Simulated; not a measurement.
# The cost of calculations on C4H6BFSi

C4H6BFSi (SMILES B[Si]1(F)C=CC=C1) has 13 atoms, and is taken here as neutral and with spin multiplicity 1. A run at the CCSD(T)/def2-SVP level (132 basis functions) took 62 s, on 2 threads of an Intel Xeon at 2.5 GHz (Skylake/Cascade Lake). Every run below took under five minutes.

Neighbour distances include: Si–F 1.63 Å, Si–C 1.87 Å, B–Si 2.00 Å, C–C 1.36 to 1.48 Å. Single points, computed with an electronic-structure code. Each run used 2 threads of an Intel Xeon at 2.5 GHz (Skylake/Cascade Lake).

| Method | Basis | Energy (hartree) | Correlation energy (hartree) | Wall time | Notes |
| --- | --- | --- | --- | --- | --- |
| MP2 | def2-TZVPP (312 functions) | −569.22643 | −1.08616 | 46 s | 11 frozen orbitals |
| CCSD(T) | def2-SVP (132 functions) | −568.66851 | −0.96149 | 62 s | 11 frozen orbitals |

No ratio is drawn from the two times, since the runs differ in settings.

Another geometry was used too. Neighbour distances include: Si–F 1.64 Å, Si–C 1.90 Å, B–Si 1.94 Å, C–C 1.34 to 1.46 Å. Single point, computed with an electronic-structure code. Settings: def2-SVP (132 functions); no search from other starts. r²SCAN-D4 took 8.5 s on 2 threads of an Intel Xeon at 2.5 GHz (Skylake/Cascade Lake). Result: energy −569.71221 hartree, HOMO–LUMO gap 2.49 eV.

The CCSD(T)/def2-SVP run was launched with `dft run input.yaml --threads 2 --pin off --max-ram 5220MiB --events-out events.jsonl --progress --plain --runs-dir runs`.

Times are wall-clock times, each measured once on a shared host, where other jobs can slow it. The times of the program are those of a development build of December 2026. Unless noted, its times include a search for a lower state from other starts. Results belong to these settings; their convergence is not shown here.
